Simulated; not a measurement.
How long does CAM-B3LYP take for GaNH3Cl?

GaNH3Cl has 6 atoms, and is taken here as neutral and with spin multiplicity 1. A geometry optimisation at the CAM-B3LYP/def2-SVPD level (109 basis functions) finished in 27 s, on 4 threads of an Intel Xeon 6975P-C (Granite Rapids). Every run below took under a minute.

Neighbour distances at the start: Ga–N 1.87 Å, Cl–H 1.33 Å, N–H 1.02 Å. No bond of normal length joins GaNH2 and HCl, which come within 2.77 Å. Geometry optimisation, run with an electronic-structure code. Settings: def2-SVPD (109 functions). CAM-B3LYP took 27 s on 4 threads of an Intel Xeon 6975P-C (Granite Rapids). Result: energy −2441.31791 hartree, dipole 3.22 D.

Neighbour distances at the start: Ga–N 1.84 Å, Cl–H 1.34 Å, N–H 1.03 Å. No bond of normal length joins GaNH2 and HCl, which come within 2.77 Å. Geometry optimisation, computed with an electronic-structure code. Settings: def2-SVP (79 functions). LDA took 20 s on 1 thread of an Arm Neoverse V1. Result: energy −2436.19816 hartree, dipole 1.73 D.

The CAM-B3LYP/def2-SVPD run was launched with:
    dft run input.yaml --threads 4 --pin off --max-ram 5120MiB --backend cpu --events-out ev --progress --plain --runs-dir out

Each time is the wall time of a single run on a host shared with other jobs, which makes it rough. The times of the program are those of a development build of December 2026. Unless noted, its times include a search for a lower state from other starts. Results belong to these settings; their convergence is not shown here.
